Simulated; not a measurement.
# V3Mo at 2 levels of theory: results, times and hardware

The system is a crystal of composition V3Mo. A relaxation of cell and atoms at the r²SCAN level (4 atoms, 14×14×14 k mesh) finished in 28 s, on 1 thread of an AMD EPYC 9R45 (Zen 5). Every run below took under a minute.

Starting cell: 4 atoms, space group Fm-3m, edges of 4.277 Å, angles of 60°, 13.83 Å³ per atom. Relaxations of cell and atoms, computed with an electronic-structure code. Settings: a 14×14×14 k mesh; no spin polarisation.
- PBE (plane waves to 420 eV with PAW): 38 s on 1 thread of an Arm Neoverse V1; relaxed volume 13.97 Å³/atom, no gap
- r²SCAN (plane waves to 500 eV with PAW): 28 s on 1 thread of an AMD EPYC 9R45 (Zen 5); relaxed volume 13.78 Å³/atom, no gap

No ratio is drawn from the two times, since the runs differ in hardware and settings.

The r²SCAN run was launched with `dft run input.yaml --threads 1 --pin off --max-ram 2560MiB --backend cpu --events-out ev --progress --plain --runs-dir out`.

Times are wall-clock times, each measured once on a host shared with other jobs, which makes it rough. The program was a development build of December 2026, and later builds may differ in speed. Results belong to these settings; their convergence is not shown here.
